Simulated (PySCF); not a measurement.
C4H7O2P: results and run times by method

C4H7O2P (SMILES COCCP=C=O) has 14 atoms, and is taken here as neutral and with spin multiplicity 1. An NMR calculation at the PBE0/pcSseg-1 level (161 basis functions) needed 26 s in PySCF, on 1 thread of an Arm Neoverse V1. Every run below took under a minute.

Neighbour distances: C–P 1.66 to 1.88 Å, C–O 1.17 to 1.41 Å, C–C 1.52 Å, C–H 1.09 to 1.10 Å. NMR calculations, computed with PySCF 2.14.0 (with in-house routines). Settings: density fitting. Hardware for each run: 1 thread of an Arm Neoverse V1.

Method   Basis                         Mean C shielding (ppm)  Mean H shielding (ppm)  HOMO–LUMO gap (eV)  Wall time  Notes
LDA      def2-SVP (137 functions)      106.3                   28.02                   3.14                10 s       continuum solvent, tetrahydrofuran; also field gradients and a triplet excitation
PBE0     pcSseg-1 (161 functions)      95.4                    28.57                   5.08                26 s       also field gradients and fields on a grid
ωB97X-D  aug-pcSseg-1 (252 functions)  94.0                    28.58                   8.47                50 s

No ratio to LDA/def2-SVP is drawn for PBE0/pcSseg-1 or ωB97X-D/aug-pcSseg-1, since the runs differ in settings.

Each time is the wall time of a single run on a host shared with other jobs, which makes it rough. The results hold for the settings shown, and need not be converged.
